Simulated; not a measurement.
# MgSi2 at 6 levels of theory: results, times and hardware

The system is a crystal of composition MgSi2. A run at the HSE06 level (3 atoms, 4×4×3 k mesh) needed 13 s, on one NVIDIA H100 GPU and 2 threads of an AMD EPYC 7R13 (Zen 3). Every run below took under a minute.

Cell: 3 atoms, space group P-3m1, edges of 3.716, 3.716 and 4.844 Å, angles of 90°, 90° and 120°, 19.31 Å³ per atom. Single points with forces and stress, computed with an electronic-structure code. Settings: no spin polarisation.

| Method | Basis | k mesh | Gap (eV) | Pressure (GPa) | Largest force (eV/Å) | Wall time | Hardware | Notes |
| --- | --- | --- | --- | --- | --- | --- | --- | --- |
| PBE | PAW, 420 eV | 8×8×6 | none | 0.2 | 0.092 | 1.6 s | 2 threads, Intel Xeon at 2.7 GHz | also fields on a grid |
| r²SCAN | PAW, 500 eV | 8×8×6 | none | −0.8 | 0.177 | 8.6 s | 2 threads, Intel Xeon at 2.7 GHz | also bands on a path |
| HF | PAW, 420 eV | 4×4×3 | 4.51 | 3.7 | 0.629 | 10 s | 1 × NVIDIA H100 + 2 threads, AMD EPYC 7R13 (Zen 3) |  |
| HSE06 | PAW, 420 eV | 4×4×3 | – | −0.4 | 0.248 | 13 s | 1 × NVIDIA H100 + 2 threads, AMD EPYC 7R13 (Zen 3) | also bands on a path |
| PBE0 | PAW, 420 eV | 4×4×3 | 0.82 | −0.6 | 0.236 | 6.7 s | 1 × NVIDIA H100 + 2 threads, AMD EPYC 7R13 (Zen 3) |  |
| PBEsol0 | PAW, 420 eV | 4×4×3 | 0.80 | −1.6 | 0.257 | 6.9 s | 1 × NVIDIA H100 + 2 threads, AMD EPYC 7R13 (Zen 3) |  |

No ratio to PBE is drawn for the higher levels, since the runs differ in hardware or settings.

The r²SCAN run was launched with `dft run input.yaml --threads 2 --pin off --max-ram 5632MiB --backend cpu --events-out ev --progress --plain --runs-dir out`.

Times are wall-clock times, each measured once on a host shared with other jobs, which makes it rough. Other jobs may have used the GPU too. The times of the program are those of a development build of December 2026. Gaps are read on the k mesh, which can miss the band edges. The results hold for the settings shown, and need not be converged.
